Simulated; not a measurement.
# YGa11O17: results and run times by method

The system is a supercell of composition YGa11O17. A run at the HSE06 level (29 atoms, 1×1×1 shifted k mesh) finished in 19 s, on 8 threads of an Intel Xeon Platinum 8488C (Sapphire Rapids).

Cell: 29 atoms, edges of 9.250, 5.877 and 6.416 Å, angles of 103.3°, 103.9° and 90°, 11.34 Å³ per atom. Single points with forces, computed with an electronic-structure code. Settings: no spin polarisation. Each run used 8 threads of an Intel Xeon Platinum 8488C (Sapphire Rapids).

| Method | Basis | k mesh | Gap (eV) | Largest force (eV/Å) | Wall time |
| --- | --- | --- | --- | --- | --- |
| LDA | PAW (an earlier set), 420 eV | 1×1×1 shifted | 3.12 | 0.402 | 1.7 s |
| PBE | PAW (an earlier set), 420 eV | 2×2×2 shifted | 3.02 | 0.135 | 3.8 s |
| r²SCAN | PAW (an earlier set), 500 eV | 1×1×1 shifted | 3.62 | 0.344 | 2.7 s |
| HSE06 | PAW (an earlier set), 420 eV | 1×1×1 shifted | 4.43 | 0.470 | 19 s |

With matching settings and hardware, HSE06 took about 11 times as long as LDA. No ratio to LDA is drawn for r²SCAN, since the runs differ in settings. The gap is 1.31 eV wider with HSE06 than with LDA. At one k point in this cell, the results of HSE06 may be off.

The HSE06 run was launched with `dft run input.yaml --threads 8 --pin off --max-ram 18841MiB --backend cpu --events-out ev --progress --plain --runs-dir out`.

Each time is the wall time of a single run on a shared host, where other jobs can slow it. The program was a development build of December 2026, and later builds may differ in speed. Gaps lie between the cell's highest filled and lowest empty level on the k mesh. The 1×1×1 mesh is coarse, and a denser one would cost more. Results belong to these settings; their convergence is not shown here.
